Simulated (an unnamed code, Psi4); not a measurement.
# What CCSD(T) cost for CH5O2Y

CH5O2Y (SMILES [CH3][Y]([OH])[OH]) has 9 atoms, and is taken here as neutral and with spin multiplicity 1. A run at the CCSD(T)/def2-TZVPP level (219 basis functions) took 2.0 min in the unnamed code, on 4 threads of an Arm Neoverse V1.

Neighbour distances: Y–O 2.02 Å, Y–C 2.38 Å, O–H 0.95 Å, C–H 1.10 Å. Single points, computed with the unnamed code. Settings: core potential. Hardware for each run: 4 threads of an Arm Neoverse V1.

| Method | Basis | Energy (hartree) | Correlation energy (hartree) | HOMO–LUMO gap (eV) | Dipole (D) | Wall time | Notes |
| --- | --- | --- | --- | --- | --- | --- | --- |
| BLYP-D4 | def2-TZVPP (219 functions) | −230.02885 | – | 2.57 | – | 2.1 s |  |
| revPBE-D4 | def2-TZVPP (219 functions) | −230.07764 | – | 2.78 | – | 1.9 s |  |
| B97M-V | def2-TZVPP (219 functions) | −230.06097 | – | 3.16 | – | 9.5 s |  |
| r²SCAN-D4 | def2-TZVPP (219 functions) | −230.01354 | – | 3.41 | 2.38 | 4.5 s | also forces |
| CAM-B3LYP-D4 | def2-TZVPP (219 functions) | −229.99859 | – | 6.79 | – | 2.7 s |  |
| HSE06-D4 | def2-TZVPP (219 functions) | −229.86346 | – | 3.98 | – | 2.5 s |  |
| PBE0-D4 | def2-TZVPP (219 functions) | −229.87469 | – | 4.74 | – | 2.2 s |  |
| B2PLYP | def2-TZVPP (219 functions) | −229.88422 | – | – | – | 4.4 s | 3 frozen orbitals |
| MP2 | def2-QZVPP (402 functions) | −229.65587 | −1.03840 | – | – | 12 s | 3 frozen orbitals |
| RPA@PBE | def2-TZVPP (219 functions) | −230.00088 | −1.44855 | – | – | 5.0 s | 3 frozen orbitals |
| CCSD(T) | def2-TZVPP (219 functions) | −229.59364 | −0.98906 | – | – | 2.0 min | 3 frozen orbitals |

At the same numerical settings on the same kind of machine, B2PLYP/def2-TZVPP took about 2.1 times as long as BLYP-D4/def2-TZVPP, RPA@PBE/def2-TZVPP about 2.4 times and CCSD(T)/def2-TZVPP about 59 times. No ratio to BLYP-D4/def2-TZVPP is drawn for r²SCAN-D4/def2-TZVPP or MP2/def2-QZVPP, since the runs differ in settings.

Neighbour distances: Y–O 2.02 Å, Y–C 2.38 Å, O–H 0.95 Å, C–H 1.10 Å. Single points, computed with Psi4 1.11. Settings: density fitting; core potential. Each one ran with 2 threads of an AMD EPYC 9R45 (Zen 5).

| Method | Basis | Energy (hartree) | Correlation energy (hartree) | HOMO–LUMO gap (eV) | Dipole (D) | Notes |
| --- | --- | --- | --- | --- | --- | --- |
| PBE-D4 | def2-TZVPP (219 functions) | −229.88571 | – | 2.74 | 2.36 |  |
| r²SCAN-D4 | def2-TZVPP (219 functions) | −230.01362 | – | 3.41 | 2.44 |  |
| B3LYP-D4 | def2-TZVPP (219 functions) | −230.12721 | – | 4.16 | 2.45 |  |
| MP2 | def2-QZVPP (402 functions) | −229.65562 | −1.03822 | – | – | 3 frozen orbitals; density fitting for correlation |
| CCSD(T) | def2-TZVPP (219 functions) | −229.59419 | −0.98967 | – | – | 3 frozen orbitals; density fitting for correlation |

No ratio to PBE-D4/def2-TZVPP is drawn for the higher levels, since the runs differ in settings.

Another geometry was used too. Neighbour distances: Y–O 1.94 Å, Y–C 2.28 Å, O–H 0.91 Å, C–H 1.05 to 1.06 Å. The geometry need not be a minimum. Single point, computed with the unnamed code. Settings: STO-3G (47 functions). CCSDT (17 frozen orbitals) took 3.9 s on 4 threads of an Arm Neoverse V1. Result: energy −3485.85126 hartree, correlation energy −0.24998 hartree.

The CCSD(T)/def2-TZVPP (unnamed code) run was launched with `dft run in.yaml --threads 4 --pin off --events-out ev --progress --plain --max-ram 10444MiB`.

Times are wall-clock times, each measured once on a host shared with other jobs, which makes it rough. The times of the unnamed code are those of a development build of December 2026. Unless noted, its times include a search for a lower state from other starts. Results belong to these settings; their convergence is not shown here.
